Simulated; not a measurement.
# CH2NTe: results and run times by method

CH2NTe (SMILES N=[C+][TeH]) has 5 atoms, and is taken here with a charge of +1 and with spin multiplicity 1. A run at the CCSD(T)/def2-TZVPP level (140 basis functions) finished in 23 s, on 2 threads of an Arm Neoverse V2.

Neighbour distances: C–Te 2.04 Å, C–N 1.15 Å, Te–H 1.66 Å, N–H 1.01 Å. Single points, computed with an electronic-structure code. Settings: def2-TZVPP (140 functions); core potential. Hardware for each run: 2 threads of an Arm Neoverse V2.
- PBE-D4: 1.1 s; energy −361.68518 hartree
- r²SCAN-D4: 2.4 s; energy −361.84868 hartree
- B3LYP-D4: 1.5 s; energy −361.89466 hartree
- PBE0-D4: 1.4 s; energy −361.69833 hartree, HOMO–LUMO gap 5.25 eV
- ωB97M-V: 5.5 s; energy −361.73740 hartree
- CCSD(T) (6 frozen orbitals): 23 s; energy −361.03176 hartree, correlation energy −0.80786 hartree

On like hardware and at like settings, r²SCAN-D4 took about 2.1 times as long as PBE-D4, ωB97M-V about 4.8 times and CCSD(T) about 20 times.

The CCSD(T) run was launched with `dft run in.yaml --threads 2 --pin off --events-out ev --progress --plain --max-ram 4352MiB`.

Times are wall-clock times, each measured once on a shared host, where other jobs can slow it. The program was a development build of December 2026, and later builds may differ in speed. Unless noted, its times include a search for a lower state from other starts. The results hold for the settings shown, and need not be converged.
